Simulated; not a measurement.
# How long does CCSD(T) take for CH5NS2Si?

CH5NS2Si (SMILES C=N[SiH](S)S) has 10 atoms, and is taken here as neutral and with spin multiplicity 1. A run at the CCSD(T)/def2-TZVPP level (258 basis functions) needed 1.9 min, on 4 threads of an Intel Xeon Platinum 8375C (Ice Lake). Every run below took under five minutes.

Neighbour distances include: Si–S 2.13 Å, Si–N 1.73 Å, C–N 1.26 Å, S–H 1.34 Å. Single points, run with an electronic-structure code. Each one ran with 4 threads of an Intel Xeon Platinum 8375C (Ice Lake).

| Method | Basis | Energy (hartree) | Correlation energy (hartree) | HOMO–LUMO gap (eV) | Dipole (D) | Wall time | Notes |
| --- | --- | --- | --- | --- | --- | --- | --- |
| BLYP-D4 | def2-TZVPP (258 functions) | −1181.85224 | – | 3.76 | – | 2.5 s |  |
| revPBE-D4 | def2-TZVPP (258 functions) | −1181.66805 | – | 3.84 | – | 3.3 s |  |
| B97M-V | def2-TZVPP (258 functions) | −1181.59092 | – | 4.48 | – | 10 s |  |
| r²SCAN-D4 | def2-TZVPP (258 functions) | −1181.74164 | – | 4.26 | 2.01 | 6.0 s | also forces |
| HSE06-D4 | def2-TZVPP (258 functions) | −1181.34270 | – | 5.27 | – | 4.7 s |  |
| PBE0-D4 | def2-TZVPP (258 functions) | −1181.36956 | – | 6.05 | – | 4.7 s |  |
| r²SCANh-D4 | def2-TZVPP (258 functions) | −1181.73091 | – | 5.09 | – | 6.5 s |  |
| PBE-QIDH | def2-TZVPP (258 functions) | −1181.09021 | – | – | – | 7.0 s | 17 frozen orbitals |
| MP2 | def2-QZVPP (474 functions) | −1180.29332 | −0.89755 | – | – | 26 s | 17 frozen orbitals |
| RPA@PBE | def2-TZVPP (258 functions) | −1180.69431 | −1.40066 | – | – | 6.0 s | 17 frozen orbitals |
| CCSD(T) | def2-TZVPP (258 functions) | −1180.28913 | −0.92927 | – | – | 1.9 min | 17 frozen orbitals |

At the same numerical settings on the same kind of machine, PBE-QIDH/def2-TZVPP took about 2.8 times as long as BLYP-D4/def2-TZVPP, RPA@PBE/def2-TZVPP about 2.4 times and CCSD(T)/def2-TZVPP about 47 times. No ratio to BLYP-D4/def2-TZVPP is drawn for r²SCAN-D4/def2-TZVPP or MP2/def2-QZVPP, since the runs differ in settings.

The CCSD(T)/def2-TZVPP run was launched with `dft run in.yaml --threads 4 --pin off --events-out ev --progress --plain --max-ram 10444MiB`.

Each time is the wall time of a single run on a host shared with other jobs, which makes it rough. The program was a development build of December 2026, and later builds may differ in speed. Unless noted, its times include a search for a lower state from other starts. The results hold for the settings shown, and need not be converged.
